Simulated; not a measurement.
The cost of calculations on C3H3F2InO2

C3H3F2InO2 (SMILES [F][In-]1([F])[O]C=CC=[O+]1) has 11 atoms, and is taken here as neutral and with spin multiplicity 1. A run at the CCSD(T)/def2-SVP level (139 basis functions) took 31 s, on 8 threads of an Arm Neoverse V1. Every run below took under a minute.

Neighbour distances include: In–F 1.93 Å, In–O 2.10 Å, C–O 1.27 Å, C–C 1.39 Å. Single points, run with an electronic-structure code. Settings: core potential. Each run used 8 threads of an Arm Neoverse V1.

Method        Basis                       Energy (hartree)  Correlation energy (hartree)  HOMO–LUMO gap (eV)  Dipole (D)  Wall time  Notes
LDA           def2-TZVPP (309 functions)  −652.98126        –                             3.41                –           3.5 s
revPBE-D4     def2-TZVPP (309 functions)  −656.61583        –                             3.47                –           3.6 s
B97M-V        def2-TZVPP (309 functions)  −656.57938        –                             3.89                –           12 s
r²SCAN-D4     def2-TZVPP (309 functions)  −656.54482        –                             3.80                5.56        7.5 s      also forces
CAM-B3LYP-D4  def2-TZVPP (309 functions)  −656.52214        –                             7.80                –           9.5 s
HSE06-D4      def2-TZVPP (309 functions)  −656.18052        –                             4.66                –           8.5 s
PBE0-D4       def2-TZVPP (309 functions)  −656.20312        –                             5.44                –           7.5 s
B2PLYP        def2-TZVPP (309 functions)  −656.17706        –                             –                   –           14 s       11 frozen orbitals
MP2           def2-TZVPP (309 functions)  −655.16210        −1.70097                      –                   –           10 s       11 frozen orbitals
RPA@PBE       def2-TZVPP (309 functions)  −655.90202        −2.56490                      –                   –           12 s       11 frozen orbitals
CCSD(T)       def2-SVP (139 functions)    −654.14527        −1.26318                      –                   –           31 s       11 frozen orbitals

At the same numerical settings on the same kind of machine, B2PLYP/def2-TZVPP took about 3.8 times as long as revPBE-D4/def2-TZVPP, MP2/def2-TZVPP about 2.8 times and RPA@PBE/def2-TZVPP about 3.2 times. No ratio to revPBE-D4/def2-TZVPP is drawn for r²SCAN-D4/def2-TZVPP or CCSD(T)/def2-SVP, since the runs differ in settings.

The CCSD(T)/def2-SVP run was launched with:
    dft run in.yaml --threads 8 --pin off --events-out ev --progress --plain --max-ram 18278MiB

Each time is the wall time of a single run on a host shared with other jobs, which makes it rough. The program was a development build of December 2026, and later builds may differ in speed. Unless noted, its times include a search for a lower state from other starts. The results hold for the settings shown, and need not be converged.
